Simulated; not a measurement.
# BGeNH5OF at 8 levels of theory: results, times and hardware

BGeNH5OF (SMILES N[BH][GeH]([OH])[F]) has 10 atoms, and is taken here as neutral and with spin multiplicity 1. A run at the CCSD(T)/def2-TZVPP level (242 basis functions) took 3.7 min, on 4 threads of an Arm Neoverse V1. Every run below took under five minutes.

Neighbour distances include: Ge–F 1.77 Å, Ge–O 1.77 Å, B–Ge 2.07 Å, B–N 1.38 Å. Single points, computed with an electronic-structure code. Each run used 4 threads of an Arm Neoverse V1.

| Method | Basis | Energy (hartree) | Correlation energy (hartree) | HOMO–LUMO gap (eV) | Dipole (D) | Wall time | Notes |
| --- | --- | --- | --- | --- | --- | --- | --- |
| PBE-D4 | def2-TZVPP (242 functions) | −2334.30744 | – | 4.61 | 3.63 | 2.5 s | also forces |
| r²SCAN-D4 | def2-TZVPP (242 functions) | −2334.77026 | – | 5.16 | 3.69 | 4.7 s | also forces |
| B3LYP-D4 | def2-TZVPP (242 functions) | −2334.96921 | – | 6.45 | 3.73 | 4.6 s | also forces |
| PBE0-D4 | def2-TZVPP (242 functions) | −2334.36913 | – | 6.87 | – | 2.8 s |  |
| ωB97X-V | def2-TZVPP (242 functions) | −2334.63091 | – | 11.33 | – | 8.0 s |  |
| B2PLYP | def2-TZVPP (242 functions) | −2334.36715 | – | – | – | 6.0 s | 13 frozen orbitals |
| MP2 | def2-QZVPP (467 functions) | −2333.38354 | −1.39072 | – | – | 24 s | 13 frozen orbitals |
| CCSD(T) | def2-TZVPP (242 functions) | −2333.05760 | −1.11918 | – | – | 3.7 min | 13 frozen orbitals |

At the same numerical settings on the same kind of machine, r²SCAN-D4/def2-TZVPP took about 1.9 times as long as PBE-D4/def2-TZVPP, and B3LYP-D4/def2-TZVPP about 1.9 times. No ratio to PBE-D4/def2-TZVPP is drawn for the other higher levels, since the runs differ in settings.

The CCSD(T)/def2-TZVPP run was launched with `dft run in.yaml --threads 4 --pin off --events-out ev --progress --plain --max-ram 10444MiB`.

Each time is the wall time of a single run on a shared host, where other jobs can slow it. The times of the program are those of a development build of December 2026. Unless noted, its times include a search for a lower state from other starts. Results belong to these settings; their convergence is not shown here.
